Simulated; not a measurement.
# BAs2 at 10 levels of theory: results, times and hardware

BAs2 has 3 atoms, and is taken here as neutral and with spin multiplicity 4, which need not be its ground state. A run at the CCSD(T)/def2-TZVPP level (127 basis functions) took 13 s, on 4 threads of an Arm Neoverse V1, building on an earlier run.

Neighbour distances: B–As 1.91 Å. Single points, run with an electronic-structure code. Settings: unrestricted; no search from other starts; started from an earlier run. Each run used 4 threads of an Arm Neoverse V1.

| Method | Basis | Energy (hartree) | Correlation energy (hartree) | Wall time | Notes |
| --- | --- | --- | --- | --- | --- |
| LDA | def2-TZVP (127 functions) | −4489.65733 | – | 3.0 s |  |
| PBE-D4 | def2-TZVP (127 functions) | −4495.81077 | – | 7.0 s |  |
| r²SCAN-D4 | def2-TZVP (127 functions) | −4496.48464 | – | 12 s |  |
| HF | def2-TZVP (127 functions) | −4493.05193 | – | 4.0 s |  |
| BHLYP-D4 | def2-TZVP (127 functions) | −4496.48031 | – | 13 s |  |
| CAM-B3LYP-D4 | def2-TZVP (127 functions) | −4496.73777 | – | 14 s |  |
| r²SCAN0-D4 | def2-TZVP (127 functions) | −4496.45630 | – | 14 s |  |
| MP2 | def2-TZVP (127 functions) | −4493.56373 | −0.51180 | 2.7 s | 19 frozen orbitals |
| RPA@PBE | def2-TZVP (127 functions) | −4493.83610 | −0.84575 | 4.6 s | 19 frozen orbitals |
| CCSD(T) | def2-TZVPP (127 functions) | −4493.61507 | −0.56314 | 13 s | 19 frozen orbitals |

No ratio to PBE-D4/def2-TZVP is drawn for the higher levels, because of different settings or a start from an earlier run. ⟨S²⟩ of the unrestricted determinant reaches 4.09, against 3.75 for a pure spin state.

The CCSD(T)/def2-TZVPP run was launched with `dft run in.yaml --threads 4 --pin off --events-out ev --progress --plain --max-ram 3916MiB`.

Each time is the wall time of a single run on a host shared with other jobs, which makes it rough. The times of the program are those of a development build of December 2026. The results hold for the settings shown, and need not be converged.
